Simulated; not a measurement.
# BSiH3SO at 6 levels of theory: results, times and hardware

BSiH3SO has 7 atoms, and is taken here as neutral and with spin multiplicity 1. A run at the CCSD(T)/def2-TZVPP level (188 basis functions) took 51 s, on 2 threads of an Arm Neoverse V2.

Neighbour distances include: Si–S 2.23 Å, Si–O 1.66 Å, B–S 1.74 Å, O–H 0.96 Å. Single points, run with an electronic-structure code. Settings: def2-TZVPP (188 functions). Hardware for each run: 2 threads of an Arm Neoverse V2.

| Method | Energy (hartree) | Correlation energy (hartree) | HOMO–LUMO gap (eV) | Wall time | Notes |
| --- | --- | --- | --- | --- | --- |
| PBE-D4 | −789.24305 | – | – | 2.2 s |  |
| r²SCAN-D4 | −789.56840 | – | – | 6.0 s |  |
| B3LYP-D4 | −789.72880 | – | – | 3.0 s |  |
| PBE0-D4 | −789.30304 | – | 5.31 | 3.1 s |  |
| ωB97M-V | −789.60281 | – | – | 11 s |  |
| CCSD(T) | −788.55739 | −0.69350 | – | 51 s | 12 frozen orbitals |

At the same numerical settings on the same kind of machine, r²SCAN-D4 took about 2.7 times as long as PBE-D4, ωB97M-V about 4.8 times and CCSD(T) about 23 times.

The CCSD(T) run was launched with `dft run in.yaml --threads 2 --pin off --events-out ev --progress --plain --max-ram 4352MiB`.

Times are wall-clock times, each measured once on a shared host, where other jobs can slow it. The times of the program are those of a development build of December 2026. Unless noted, its times include a search for a lower state from other starts. The results hold for the settings shown, and need not be converged.
